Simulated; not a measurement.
# CFOSi: results and run times by method

CFOSi (SMILES [O]C(F)=[Si]) has 4 atoms, and is taken here as neutral and with spin multiplicity 2. A run at the MP2/def2-TZVPP level (135 basis functions) took 6.3 s, on 1 thread of an Intel Xeon 6975P-C (Granite Rapids). Every run below took under ten seconds.

Neighbour distances: Si–C 1.88 Å, C–F 1.36 Å, C–O 1.21 Å. Single points, run with an electronic-structure code. Settings: unrestricted. Hardware for each run: 1 thread of an Intel Xeon 6975P-C (Granite Rapids).

| Method | Basis | Energy (hartree) | Correlation energy (hartree) | Dipole (D) | Wall time | Notes |
| --- | --- | --- | --- | --- | --- | --- |
| PBE0 | def2-TZVPD (160 functions) | −502.34275 | – | 2.50 | 5.7 s | also forces |
| MP2 | def2-TZVPP (135 functions) | −501.82626 | −0.69830 | – | 6.3 s | 8 frozen orbitals |
| CCSD(T) | def2-SVP (60 functions) | −501.34893 | −0.58546 | – | 3.9 s | 8 frozen orbitals |

No ratio to PBE0/def2-TZVPD is drawn for MP2/def2-TZVPP or CCSD(T)/def2-SVP, since the runs differ in settings.

Another geometry was used too. Neighbour distances: Si–C 1.90 Å, C–F 1.41 Å, C–O 1.20 Å. Single point, run with an electronic-structure code. Settings: def2-SVP (60 functions); unrestricted; no search from other starts. r²SCAN-D4 took 1.3 s on 1 thread of an Intel Xeon 6975P-C (Granite Rapids). Result: energy −502.19619 hartree.

The MP2/def2-TZVPP run was launched with `dft run input.yaml --threads 1 --pin off --max-ram 2610MiB --events-out events.jsonl --progress --plain --runs-dir runs`.

Times are wall-clock times, each measured once on a host shared with other jobs, which makes it rough. The times of the program are those of a development build of December 2026. Unless noted, its times include a search for a lower state from other starts. Results belong to these settings; their convergence is not shown here.
